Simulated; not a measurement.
# The cost of calculations on CH3FNO

CH3FNO (SMILES N[C](O)F) has 7 atoms, and is taken here as neutral and with spin multiplicity 2. A run at the MP2/def2-TZVPP level (166 basis functions) finished in 5.1 s, on 1 thread of an Arm Neoverse V1. Every run below took under a minute.

Neighbour distances include: C–F 1.35 Å, C–O 1.34 Å, C–N 1.40 Å, O–H 0.97 Å. Single points, run with an electronic-structure code. Settings: unrestricted. Each run used 1 thread of an Arm Neoverse V1.

| Method | Basis | Energy (hartree) | Correlation energy (hartree) | Dipole (D) | Wall time | Notes |
| --- | --- | --- | --- | --- | --- | --- |
| PBE0 | def2-TZVPD (181 functions) | −269.51384 | – | 2.56 | 11 s | also forces |
| MP2 | def2-TZVPP (166 functions) | −269.27742 | −0.83553 | – | 5.1 s | 4 frozen orbitals |
| CCSD(T) | def2-SVP (71 functions) | −268.80076 | −0.68872 | – | 15 s | 4 frozen orbitals |

No ratio to PBE0/def2-TZVPD is drawn for MP2/def2-TZVPP or CCSD(T)/def2-SVP, since the runs differ in settings.

Another geometry was used too. Neighbour distances include: C–F 1.37 Å, C–O 1.35 Å, C–N 1.41 Å, O–H 0.97 Å. Single point, run with an electronic-structure code. Settings: def2-SVP (71 functions); unrestricted; no search from other starts. r²SCAN-D4 took 2.5 s on 1 thread of an Arm Neoverse V1. Result: energy −269.33487 hartree.

The MP2/def2-TZVPP run was launched with `dft run input.yaml --threads 1 --pin off --max-ram 2610MiB --events-out events.jsonl --progress --plain --runs-dir runs`.

Each time is the wall time of a single run on a host shared with other jobs, which makes it rough. The times of the program are those of a development build of December 2026. Unless noted, its times include a search for a lower state from other starts. Results belong to these settings; their convergence is not shown here.
